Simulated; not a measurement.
How long does r²SCAN take for AlGeSiH7?

AlGeSiH7 has 10 atoms, and is taken here as neutral and with spin multiplicity 1. A run at the r²SCAN-D4/def2-SVP level (103 basis functions) took 1.7 s, on 2 threads of an Intel Xeon Platinum 8259CL (Cascade Lake). Every run below took under ten seconds.

Neighbour distances include: Al–Ge 2.60 Å, Al–Si 2.62 Å, Ge–H 1.65 Å, Si–H 1.49 Å. Single points, computed with an electronic-structure code. Each one ran with 2 threads of an Intel Xeon Platinum 8259CL (Cascade Lake).

Method     Basis                     Energy (hartree)  HOMO–LUMO gap (eV)  Wall time  Notes
r²SCAN-D4  def2-SVP (103 functions)  −2612.50318       2.56                1.7 s      no search from other starts
HF         STO-3G (43 functions)     −2580.20439       –                   0.30 s

No ratio is drawn from the two times, since the runs differ in settings.

The r²SCAN-D4/def2-SVP run was launched with:
    dft run input.yaml --threads 2 --pin off --max-ram 4350MiB --events-out events.jsonl --progress --plain --runs-dir runs

Times are wall-clock times, each measured once on a host shared with other jobs, which makes it rough. The program was a development build of December 2026, and later builds may differ in speed. Unless noted, its times include a search for a lower state from other starts. Results belong to these settings; their convergence is not shown here.
